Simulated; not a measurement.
# Sn23O49: results and run times by method

The system is a supercell of composition Sn23O49 with a charge of +3 per cell. A run at the HSE06 level (72 atoms, 1×1×1 shifted k mesh) took 50 s, on one NVIDIA GB200 GPU and 8 threads of an Arm Neoverse V2. Every run below took under a minute.

Cell: 72 atoms, edges of 9.538, 9.538 and 9.636 Å, angles of 90°, 12.18 Å³ per atom. Single point with forces, populations and analysis of states, run with an electronic-structure code. Settings: plane waves to 420 eV with PAW; a 1×1×1 shifted k mesh; spin-polarised; symmetry off. HSE06 took 50 s on one NVIDIA GB200 GPU and 8 threads of an Arm Neoverse V2. Result: gap 1.17 eV, largest force 2.500 eV/Å, net moment 1.00 μB.

The forces show that the atoms are well away from equilibrium.

Starting cell: 72 atoms, edges of 9.538, 9.538 and 9.636 Å, angles of 90°, 12.18 Å³ per atom. Its atoms' positions may differ from those above. Relaxation of the atoms, run with an electronic-structure code. Further output: populations. Settings: plane waves to 420 eV with PAW; a 1×1×1 shifted k mesh; spin-polarised; symmetry off. PBEsol took 25 s on one NVIDIA GB200 GPU and 8 threads of an Arm Neoverse V2. Result: gap 0.08 eV, net moment 1.03 μB.

The HSE06 run was launched with `dft run in.yaml --threads 8 --pin off --max-ram 118750MiB --runs-dir r --events-out ev --progress --plain --backend cuda --devices 0, --max-vram 170GiB`.

Each time is the wall time of a single run on a host shared with other jobs, which makes it rough. Other jobs may have used the GPU too. The times of the program are those of a development build of December 2026. With spin, its times can include a search for a lower state. Gaps lie between the cell's highest filled and lowest empty level on the k mesh. Some runs may not have reached the lowest state. The results hold for the settings shown, and need not be converged.
